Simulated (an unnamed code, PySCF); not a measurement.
# How long does PBE0 take for C7H13?

C7H13 (SMILES C=CCC[C+](C)C) has 20 atoms, and is taken here with a charge of +1 and with spin multiplicity 1. An NMR calculation at the PBE0/pcSseg-1 level (184 basis functions) took 37 s in PySCF, on 1 thread of an Arm Neoverse V1.

Neighbour distances: C–C 1.33 to 1.54 Å, C–H 1.08 to 1.11 Å. NMR calculations, computed with PySCF 2.14.0 (with in-house routines). Settings: density fitting. Hardware for each run: 1 thread of an Arm Neoverse V1.

| Method | Basis | Mean C shielding (ppm) | Mean H shielding (ppm) | HOMO–LUMO gap (eV) | Wall time | Notes |
| --- | --- | --- | --- | --- | --- | --- |
| OLYP | def2-SVP (163 functions) | 86.1 | 27.45 | 1.58 | 35 s |  |
| B97-2 | def2-SVP (163 functions) | 87.3 | 27.56 | 3.43 | 25 s | continuum solvent, cyclohexane |
| PBE0 | pcSseg-1 (184 functions) | 68.5 | 27.18 | 3.47 | 37 s | also field gradients and a triplet excitation |

No ratio to OLYP/def2-SVP is drawn for B97-2/def2-SVP or PBE0/pcSseg-1, since the runs differ in settings.

Another geometry was used too. Neighbour distances: C–C 1.33 to 1.59 Å, C–H 1.08 to 1.12 Å. Single point, computed with the unnamed code. Settings: def2-SVP (163 functions); no search from other starts. r²SCAN-D4 result: energy −273.88394 hartree.

The r²SCAN-D4/def2-SVP run was launched with `dft run input.yaml --threads 4 --pin off --max-ram 7830MiB --events-out events.jsonl --progress --plain --runs-dir runs`.

Each time is the wall time of a single run on a host shared with other jobs, which makes it rough. Results belong to these settings; their convergence is not shown here.
